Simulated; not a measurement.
# CH2CuLiOSi at 2 levels of theory: results, times and hardware

CH2CuLiOSi has 7 atoms, and is taken here as neutral and with spin multiplicity 1. A run at the r²SCAN-D4/def2-SVP level (96 basis functions) needed 7.5 s, on 1 thread of an Intel Xeon at 2.5 GHz (Skylake/Cascade Lake). Every run below took under a minute.

Neighbour distances include: Li–Cu 2.27 Å, Si–O 1.64 Å, Si–C 1.86 Å, Li–Si 2.55 Å. Single points, computed with an electronic-structure code. Hardware for each run: 1 thread of an Intel Xeon at 2.5 GHz (Skylake/Cascade Lake).
- r²SCAN-D4 (def2-SVP, 96 functions; no search from other starts): 7.5 s; energy −2051.46821 hartree
- HF (STO-3G, 44 functions): 11 s; energy −2025.60648 hartree

No ratio is drawn from the two times, since the runs differ in settings.

The r²SCAN-D4/def2-SVP run was launched with `dft run input.yaml --threads 1 --pin off --max-ram 2610MiB --events-out events.jsonl --progress --plain --runs-dir runs`.

Times are wall-clock times, each measured once on a shared host, where other jobs can slow it. The times of the program are those of a development build of December 2026. Unless noted, its times include a search for a lower state from other starts. Results belong to these settings; their convergence is not shown here.
